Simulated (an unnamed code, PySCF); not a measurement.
C6H14O: results and run times by method

C6H14O (SMILES CCCCCCO) has 21 atoms, and is taken here as neutral and with spin multiplicity 1. A run at the CCSD(T)/cc-pVDZ level (161 basis functions) finished in 2.0 min in the unnamed code, on 4 threads of an Arm Neoverse N1.

Neighbour distances: C–O 1.43 Å, C–C 1.52 to 1.53 Å, O–H 0.96 Å, C–H 1.09 to 1.10 Å. Single points, computed with the unnamed code. Each run used 4 threads of an Arm Neoverse N1.

Method     Basis                       Energy (hartree)  Dipole (D)  Wall time  Notes
PBE-D4     def2-TZVPP                  −312.00525        1.44        11 s       also forces
r²SCAN-D4  def2-TZVPP                  −312.22751        1.49        19 s       also forces
B3LYP-D4   def2-TZVPP                  −312.45093        1.52        23 s       also forces
PBE0-D4    def2-TZVPP                  −312.05115        1.52        23 s       also forces
ωB97M-V    def2-TZVPP                  −312.24836        1.53        49 s       also forces
B2PLYP     def2-TZVPP                  −312.13176        –           29 s
MP2        cc-pVTZ-DK (399 functions)  −311.77215        –           21 s       scalar-relativistic
CCSD(T)    cc-pVDZ (161 functions)     −311.41760        –           2.0 min

At the same numerical settings on the same kind of machine, r²SCAN-D4/def2-TZVPP took about 1.7 times as long as PBE-D4/def2-TZVPP, and ωB97M-V/def2-TZVPP about 4.6 times. No ratio to PBE-D4/def2-TZVPP is drawn for B2PLYP/def2-TZVPP, MP2/cc-pVTZ-DK or CCSD(T)/cc-pVDZ, since the runs differ in settings.

Another geometry was used too. Neighbour distances: C–O 1.41 Å, C–C 1.52 to 1.53 Å, O–H 0.96 Å, C–H 1.09 to 1.10 Å. NMR calculations, run with PySCF 2.14.0 (with in-house routines). Settings: pcSseg-1 (189 functions); density fitting. Each one ran with 1 thread of an Intel Xeon Platinum 8581C (Emerald Rapids).

Method  Mean C shielding (ppm)  Mean H shielding (ppm)  HOMO–LUMO gap (eV)  Notes
KT2     146.7                   30.08                   6.56
WP04    137.0                   30.43                   8.95                continuum solvent, water; also field gradients

The CCSD(T)/cc-pVDZ run was launched with:
    dft run input.yaml --threads 4 --pin off --max-ram 11264MiB --backend cpu --events-out ev --progress --plain --runs-dir out

Times are wall-clock times, each measured once on a shared host, where other jobs can slow it. The unnamed code was a development build of December 2026, and later builds may differ in speed. Unless noted, its times include a search for a lower state from other starts. The results hold for the settings shown, and need not be converged.
